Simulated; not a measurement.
# How long does r²SCAN take for In3Ga?

The system is a crystal of composition In3Ga. A relaxation of cell and atoms at the r²SCAN level (4 atoms, 14×14×14 k mesh) needed 6.5 min, on 1 thread of an Intel Xeon Platinum 8488C (Sapphire Rapids). Every run below took under ten minutes.

Starting cell: 4 atoms, space group I4/mmm, edges of 5.574 Å, angles of 130.7°, 130.7° and 72.3°, 24.34 Å³ per atom. Relaxations of cell and atoms, computed with an electronic-structure code. Settings: no spin polarisation.

| Method | Basis | k mesh | Relaxed volume (Å³/atom) | Gap (eV) | Wall time | Hardware |
| --- | --- | --- | --- | --- | --- | --- |
| BLYP-D3(BJ)-ATM | PAW, 420 eV | 8×8×8 | 25.01 | none | 27 s | 2 threads, Arm Neoverse V1 |
| PBE | PAW, 420 eV | 14×14×14 | 25.46 | none | 5.1 min | 1 thread, Arm Neoverse V1 |
| r²SCAN | PAW, 500 eV | 14×14×14 | 24.28 | none | 6.5 min | 1 thread, Intel Xeon Platinum 8488C (Sapphire Rapids) |

No ratio to PBE is drawn for r²SCAN, since the runs differ in hardware and settings.

The r²SCAN run was launched with `dft run input.yaml --threads 1 --pin off --max-ram 3072MiB --backend cpu --events-out ev --progress --plain --runs-dir out`.

Times are wall-clock times, each measured once on a host shared with other jobs, which makes it rough. The program was a development build of December 2026, and later builds may differ in speed. The results hold for the settings shown, and need not be converged.
